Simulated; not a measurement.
# How long does CCSD(T) take for C5H7BO2?

C5H7BO2 (SMILES COB1C=CC=C1O) has 15 atoms, and is taken here as neutral and with spin multiplicity 1. A run at the CCSD(T)/def2-SVP level (147 basis functions) finished in 1.8 min, on 2 threads of an Intel Xeon at 2.5 GHz (Skylake/Cascade Lake). Every run below took under five minutes.

Neighbour distances include: C–O 1.35 to 1.42 Å, B–O 1.35 Å, C–C 1.35 to 1.49 Å, B–C 1.56 to 1.61 Å. Single points, computed with an electronic-structure code. Hardware for each run: 2 threads of an Intel Xeon at 2.5 GHz (Skylake/Cascade Lake).

| Method | Basis | Energy (hartree) | Correlation energy (hartree) | Wall time | Notes |
| --- | --- | --- | --- | --- | --- |
| MP2 | def2-TZVPP (346 functions) | −369.32615 | −1.35793 | 48 s | 8 frozen orbitals |
| CCSD(T) | def2-SVP (147 functions) | −368.74364 | −1.19706 | 1.8 min | 8 frozen orbitals |

No ratio is drawn from the two times, since the runs differ in settings.

Another geometry was used too. Neighbour distances include: C–O 1.36 to 1.41 Å, B–O 1.33 Å, C–C 1.34 to 1.47 Å, B–C 1.57 to 1.60 Å. Single point, computed with an electronic-structure code. Settings: def2-SVP (147 functions); no search from other starts. r²SCAN-D4 took 1.7 s on 2 threads of an Intel Xeon 6975P-C (Granite Rapids). Result: energy −369.55312 hartree, HOMO–LUMO gap 2.02 eV.

The CCSD(T)/def2-SVP run was launched with `dft run input.yaml --threads 2 --pin off --max-ram 5220MiB --events-out events.jsonl --progress --plain --runs-dir runs`.

Each time is the wall time of a single run on a shared host, where other jobs can slow it. The times of the program are those of a development build of December 2026. Unless noted, its times include a search for a lower state from other starts. The results hold for the settings shown, and need not be converged.
